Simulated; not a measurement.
How long does CCSD(T) take for C6H7Ga?

C6H7Ga has 14 atoms, and is taken here as neutral and with spin multiplicity 1. A run at the CCSD(T)/def2-SVP level (151 basis functions) needed 1.9 min, on 2 threads of an Intel Xeon at 2.5 GHz (Skylake/Cascade Lake).

Neighbour distances: Ga–C 1.95 to 1.97 Å, C–C 1.22 to 1.42 Å, Ga–H 1.57 Å, C–H 1.07 to 1.10 Å. Single points, computed with an electronic-structure code. Each one ran with 2 threads of an Intel Xeon at 2.5 GHz (Skylake/Cascade Lake).

Method   Basis                       Energy (hartree)  Correlation energy (hartree)  Wall time  Notes
MP2      def2-TZVPP (332 functions)  −2155.65945       −1.17230                      50 s       15 frozen orbitals
CCSD(T)  def2-SVP (151 functions)    −2155.05976       −1.07784                      1.9 min    15 frozen orbitals

No cost ratio is given, since the runs differ in settings.

The CCSD(T)/def2-SVP run was launched with:
    dft run input.yaml --threads 2 --pin off --max-ram 5220MiB --events-out events.jsonl --progress --plain --runs-dir runs

Times are wall-clock times, each measured once on a host shared with other jobs, which makes it rough. The program was a development build of December 2026, and later builds may differ in speed. Unless noted, its times include a search for a lower state from other starts. Results belong to these settings; their convergence is not shown here.
